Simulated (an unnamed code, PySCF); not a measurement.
What r²SCAN and CCSD(T) cost for C6H6Si

C6H6Si (SMILES C#C[SiH]1C=CC=C1) has 13 atoms, and is taken here as neutral and with spin multiplicity 1. A run at the CCSD(T)/def2-SVP level (132 basis functions) needed 9.9 s in the unnamed code, on 2 threads of an Intel Xeon 6975P-C (Granite Rapids).

Neighbour distances: Si–C 1.83 to 1.88 Å, C–C 1.22 to 1.48 Å, Si–H 1.49 Å, C–H 1.08 to 1.10 Å. Single points, computed with the unnamed code. Each one ran with 2 threads of an Intel Xeon 6975P-C (Granite Rapids).

Method   Basis                       Energy (hartree)  Correlation energy (hartree)  Wall time  Notes
MP2      def2-TZVPP (312 functions)  −520.68377        −1.04105                      9.9 s      11 frozen orbitals
CCSD(T)  def2-SVP (132 functions)    −520.23357        −0.95138                      9.9 s      11 frozen orbitals

No ratio is drawn from the two times, since the runs differ in settings.

Another geometry was used too. Neighbour distances: Si–C 1.85 to 1.89 Å, C–C 1.20 to 1.46 Å, Si–H 1.47 Å, C–H 1.05 to 1.08 Å. NMR calculation, computed with PySCF 2.14.0 (with in-house routines). Settings: pcSseg-1 (156 functions); density fitting; continuum solvent, acetonitrile; mPW1PW91. Result: mean C shielding 56.6 ppm, mean H shielding 25.93 ppm, HOMO–LUMO gap 5.15 eV.

Neighbour distances: Si–C 1.85 to 1.89 Å, C–C 1.20 to 1.46 Å, Si–H 1.47 Å, C–H 1.05 to 1.08 Å. Single point, computed with the unnamed code. Settings: def2-SVP (132 functions); no search from other starts. r²SCAN-D4 took 1.5 s on 2 threads of an Intel Xeon 6975P-C (Granite Rapids). Result: energy −521.20767 hartree, HOMO–LUMO gap 3.51 eV.

The CCSD(T)/def2-SVP run was launched with:
    dft run input.yaml --threads 2 --pin off --max-ram 5220MiB --events-out events.jsonl --progress --plain --runs-dir runs

Times are wall-clock times, each measured once on a shared host, where other jobs can slow it. The times of the unnamed code are those of a development build of December 2026. Unless noted, its times include a search for a lower state from other starts. The results hold for the settings shown, and need not be converged.
